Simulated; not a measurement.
# Timings for GaB2Sb3: PBE, HSE06 and more

The system is a crystal of composition GaB2Sb3. A run at the HSE06 level (6 atoms, 6×6×6 k mesh) finished in 6.4 min, on 4 threads of an Arm Neoverse V2.

Cell: 6 atoms, space group I-4m2, edges of 8.877 Å, angles of 154.7°, 154.7° and 36.1°, 21.34 Å³ per atom. Single points with forces, stress and bands on a path, run with an electronic-structure code. Settings: no spin polarisation. Each one ran with 4 threads of an Arm Neoverse V2.
- PBE (plane waves to 420 eV with PAW; 10×10×10 mesh; also fields on a grid): 21 s; gap 0.23 eV, pressure 1.6 GPa, largest force 0.194 eV/Å
- r²SCAN (plane waves to 500 eV with PAW; 10×10×10 mesh): 25 s; gap 0.38 eV, pressure 0.0 GPa, largest force 0.001 eV/Å
- HSE06 (plane waves to 420 eV with PAW; 6×6×6 mesh): 6.4 min; gap 0.72 eV, pressure −0.7 GPa, largest force 0.153 eV/Å
- PBE0 (plane waves to 420 eV with PAW; 6×6×6 mesh): 6.7 min; gap 1.34 eV, pressure −0.9 GPa, largest force 0.140 eV/Å

No ratio to PBE is drawn for r²SCAN, HSE06 or PBE0, since the runs differ in settings.

Starting cell: 6 atoms, space group I-4m2, edges of 8.948 Å, angles of 154.7°, 154.7° and 36.1°, 21.77 Å³ per atom. Relaxation of cell and atoms, computed with an electronic-structure code. Further output: fields on a grid. Settings: plane waves to 500 eV with PAW; an 8×8×8 k mesh; no spin polarisation. r²SCAN took 83 s on 4 threads of an Arm Neoverse V2. Result: relaxed volume 21.34 Å³/atom, gap 0.38 eV.

The HSE06 run was launched with `dft run input.yaml --threads 4 --pin off --max-ram 6451MiB --backend cpu --events-out ev --progress --plain --runs-dir out`.

Each time is the wall time of a single run on a host shared with other jobs, which makes it rough. The times of the program are those of a development build of December 2026. Gaps are read on the k mesh, which can miss the band edges. Results belong to these settings; their convergence is not shown here.
